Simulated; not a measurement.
# How long does r²SCAN take for LiNbRh2?

The system is a crystal of composition LiNbRh2. A relaxation of cell and atoms at the r²SCAN level (4 atoms, 14×14×14 k mesh) took 81 s, on 1 thread of an Intel Xeon Platinum 8259CL (Cascade Lake).

Starting cell: 4 atoms, space group Fm-3m, edges of 4.328 Å, angles of 60°, 14.33 Å³ per atom. Relaxations of cell and atoms, run with an electronic-structure code. Settings: a 14×14×14 k mesh; no spin polarisation.
- PBE (plane waves to 420 eV with PAW): 37 s on 1 thread of an Arm Neoverse V1; relaxed volume 14.42 Å³/atom, no gap
- r²SCAN (plane waves to 500 eV with PAW): 81 s on 1 thread of an Intel Xeon Platinum 8259CL (Cascade Lake); relaxed volume 14.16 Å³/atom, no gap

No ratio is drawn from the two times, since the runs differ in hardware and settings.

The r²SCAN run was launched with `dft run input.yaml --threads 1 --pin off --max-ram 2560MiB --backend cpu --events-out ev --progress --plain --runs-dir out`.

Times are wall-clock times, each measured once on a host shared with other jobs, which makes it rough. The program was a development build of December 2026, and later builds may differ in speed. Results belong to these settings; their convergence is not shown here.
